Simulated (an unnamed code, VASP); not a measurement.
# ZrZn2Te4: results and run times by method

The system is a crystal of composition ZrZn2Te4. A relaxation of cell and atoms at the r²SCAN+rVV10 level (7 atoms, 6×6×6 k mesh) took 3.2 min in the unnamed code, on 4 threads of an Arm Neoverse V1.

Starting cell: 7 atoms, space group I-4, edges of 7.368 Å, angles of 131.4°, 131.4° and 71.2°, 31.48 Å³ per atom. Relaxation of cell and atoms, computed with the unnamed code. Settings: plane waves to 500 eV with PAW; a 6×6×6 k mesh; no spin polarisation. r²SCAN+rVV10 took 3.2 min on 4 threads of an Arm Neoverse V1. Result: relaxed volume 32.30 Å³/atom, gap 1.08 eV.

The cell is the same as at the start above. Single point with forces, stress and fields on a grid, computed with VASP 6.6.1. Settings: plane waves to 500 eV with PAW (Te, Zn, Zr_sv); a 6×6×6 k mesh; no spin polarisation; PBEsol. Result: gap 0.77 eV, pressure 0.1 GPa, largest force 0.016 eV/Å.

The r²SCAN+rVV10 run was launched with `dft run input.yaml --threads 4 --pin off --max-ram 4608MiB --backend cpu --events-out ev --progress --plain --runs-dir out`.

Each time is the wall time of a single run on a host shared with other jobs, which makes it rough. The unnamed code was a development build of December 2026, and later builds may differ in speed. Gaps are read on the k mesh, which can miss the band edges. The results hold for the settings shown, and need not be converged.
